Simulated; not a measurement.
The cost of calculations on CH9AlN2

CH9AlN2 has 13 atoms, and is taken here as neutral and with spin multiplicity 1. A run at the CCSD(T)/def2-TZVPP level (261 basis functions) needed 2.0 min, on 4 threads of an Arm Neoverse V2. Every run below took under five minutes.

Neighbour distances include: Al–N 1.80 to 2.07 Å, C–N 1.44 Å, Al–H 1.60 Å, N–H 1.01 to 1.02 Å. The geometry need not be a minimum. Single points, computed with an electronic-structure code. Each run used 4 threads of an Arm Neoverse V2.

Method     Basis                       Energy (hartree)  Correlation energy (hartree)  HOMO–LUMO gap (eV)  Wall time  Notes
BLYP-D4    def2-TZVPP (261 functions)  −395.51643        –                             –                   1.8 s
PBE-D4     def2-TZVPP (261 functions)  −395.23423        –                             –                   1.8 s
B97M-V     def2-TZVPP (261 functions)  −395.50047        –                             –                   8.0 s
r²SCAN-D4  def2-TZVPP (261 functions)  −395.45362        –                             –                   3.7 s
HF         STO-3G (33 functions)       −389.16849        –                             –                   0.10 s
B3LYP-D4   def2-TZVPP (261 functions)  −395.61875        –                             –                   2.3 s
PBE0-D4    def2-TZVPP (261 functions)  −395.27754        –                             5.76                2.6 s
ωB97M-V    def2-TZVPP (261 functions)  −395.46939        –                             –                   7.5 s
PBE-QIDH   def2-TZVPP (261 functions)  −395.16723        –                             –                   4.9 s      8 frozen orbitals
MP2        def2-QZVPP (511 functions)  −394.82296        −0.76648                      –                   21 s       8 frozen orbitals
RPA@PBE    def2-TZVPP (261 functions)  −395.21655        −1.22033                      –                   4.9 s      8 frozen orbitals
CCSD(T)    def2-TZVPP (261 functions)  −394.83199        −0.79082                      –                   2.0 min    8 frozen orbitals

At the same numerical settings on the same kind of machine, PBE-QIDH/def2-TZVPP took about 2.8 times as long as PBE-D4/def2-TZVPP, RPA@PBE/def2-TZVPP about 2.8 times and CCSD(T)/def2-TZVPP about 69 times. No ratio to PBE-D4/def2-TZVPP is drawn for MP2/def2-QZVPP, since the runs differ in settings.

The CCSD(T)/def2-TZVPP run was launched with:
    dft run in.yaml --threads 4 --pin off --events-out ev --progress --plain --max-ram 9574MiB

Times are wall-clock times, each measured once on a shared host, where other jobs can slow it. The times of the program are those of a development build of December 2026. Unless noted, its times include a search for a lower state from other starts. Results belong to these settings; their convergence is not shown here.
